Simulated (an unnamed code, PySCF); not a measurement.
# The cost of calculations on C3H12BN

C3H12BN (SMILES [BH3-][NH2+]CCC) has 17 atoms, and is taken here as neutral and with spin multiplicity 1. An NMR calculation at the PBE0/pcSseg-1 level (145 basis functions) needed 13 s in PySCF, on 1 thread of an Intel Xeon 6975P-C (Granite Rapids).

Neighbour distances include: C–N 1.46 Å, B–N 1.64 Å, C–C 1.53 Å, N–H 1.01 to 1.02 Å. NMR calculations with field gradients, run with PySCF 2.14.0 (with in-house routines). Settings: density fitting. Each run used 1 thread of an Intel Xeon 6975P-C (Granite Rapids).

| Method | Basis | Mean C shielding (ppm) | Mean H shielding (ppm) | HOMO–LUMO gap (eV) | Wall time |
| --- | --- | --- | --- | --- | --- |
| BP86 | pcSseg-1 (145 functions) | 149.9 | 29.76 | 6.11 | 19 s |
| KT3 | def2-TZVP (227 functions) | 157.4 | 30.08 | 5.75 | 33 s |
| PBE0 | pcSseg-1 (145 functions) | 156.0 | 29.82 | 8.17 | 13 s |

No ratio to BP86/pcSseg-1 is drawn for PBE0/pcSseg-1, since the runs differ in settings.

Another geometry was used too. Neighbour distances include: C–N 1.47 Å, C–C 1.52 to 1.53 Å, B–N 1.65 Å, N–H 1.01 to 1.02 Å. Single point, run with the unnamed code. Settings: def2-SVP (130 functions); no search from other starts; r²SCAN-D4. Result: energy −200.86362 hartree, HOMO–LUMO gap 7.13 eV.

The r²SCAN-D4/def2-SVP run was launched with `dft run input.yaml --threads 2 --pin off --max-ram 6090MiB --events-out events.jsonl --progress --plain --runs-dir runs`.

Each time is the wall time of a single run on a shared host, where other jobs can slow it. Results belong to these settings; their convergence is not shown here.
